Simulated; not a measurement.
# How long does B3LYP take for C7H17GeN?

C7H17GeN has 26 atoms, and is taken here with a charge of +1 and with spin multiplicity 2. A run at the B3LYP-D4/def2-TZVP level (398 basis functions) needed 57 s, on 4 threads of an Arm Neoverse V1, building on an earlier run. Every run below took under a minute.

Neighbour distances include: Ge–N 1.85 Å, Ge–C 1.95 to 1.96 Å, C–N 1.45 Å, C–C 1.54 to 1.55 Å. Single points, run with an electronic-structure code. Settings: def2-TZVP (398 functions); unrestricted; no search from other starts. Hardware for each run: 4 threads of an Arm Neoverse V1.
- PBE-D4 (started from an earlier run): 17 s; energy −2407.84998 hartree
- B3LYP-D4 (started from an earlier run): 57 s; energy −2408.69326 hartree
- PBE0-D4: 44 s; energy −2407.95621 hartree

No ratio to PBE-D4 is drawn for B3LYP-D4 or PBE0-D4, because of different settings or a start from an earlier run.

The B3LYP-D4 run was launched with `dft run in.yaml --threads 4 --pin off --events-out ev --progress --plain --max-ram 6963MiB`.

Times are wall-clock times, each measured once on a host shared with other jobs, which makes it rough. The times of the program are those of a development build of December 2026. The results hold for the settings shown, and need not be converged.
